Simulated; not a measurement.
# How long does CCSD(T) take for BGeH4OBr?

BGeH4OBr (SMILES [GeH3][O]BBr) has 8 atoms, and is taken here as neutral and with spin multiplicity 1. A run at the CCSD(T)/def2-SVP level (112 basis functions) finished in 25 s, on 2 threads of an Intel Xeon at 2.5 GHz (Skylake/Cascade Lake).

Neighbour distances include: B–Br 1.96 Å, Ge–O 1.83 Å, B–O 1.33 Å, Ge–H 1.53 Å. Single points, run with an electronic-structure code. Each run used 2 threads of an Intel Xeon at 2.5 GHz (Skylake/Cascade Lake).

| Method | Basis | Energy (hartree) | Correlation energy (hartree) | HOMO–LUMO gap (eV) | Dipole (D) | Wall time | Notes |
| --- | --- | --- | --- | --- | --- | --- | --- |
| PBE0 | def2-TZVPD (224 functions) | −4753.09461 | – | 7.73 | 2.28 | 30 s | also forces |
| MP2 | def2-TZVPP (214 functions) | −4750.67751 | −0.87009 | – | – | 18 s | 20 frozen orbitals |
| CCSD(T) | def2-SVP (112 functions) | −4749.87770 | −0.77176 | – | – | 25 s | 20 frozen orbitals |

No ratio to PBE0/def2-TZVPD is drawn for MP2/def2-TZVPP or CCSD(T)/def2-SVP, since the runs differ in settings.

Another geometry was used too. Neighbour distances include: B–Br 1.89 Å, Ge–O 1.77 Å, B–O 1.31 Å, Ge–H 1.49 to 1.50 Å. Single point, computed with an electronic-structure code. Settings: def2-SVP (112 functions); no search from other starts. r²SCAN-D4 took 2.9 s on 2 threads of an Intel Xeon at 2.5 GHz (Skylake/Cascade Lake). Result: energy −4753.00757 hartree.

The CCSD(T)/def2-SVP run was launched with `dft run input.yaml --threads 2 --pin off --max-ram 4350MiB --events-out events.jsonl --progress --plain --runs-dir runs`.

Each time is the wall time of a single run on a shared host, where other jobs can slow it. The times of the program are those of a development build of December 2026. Unless noted, its times include a search for a lower state from other starts. Results belong to these settings; their convergence is not shown here.
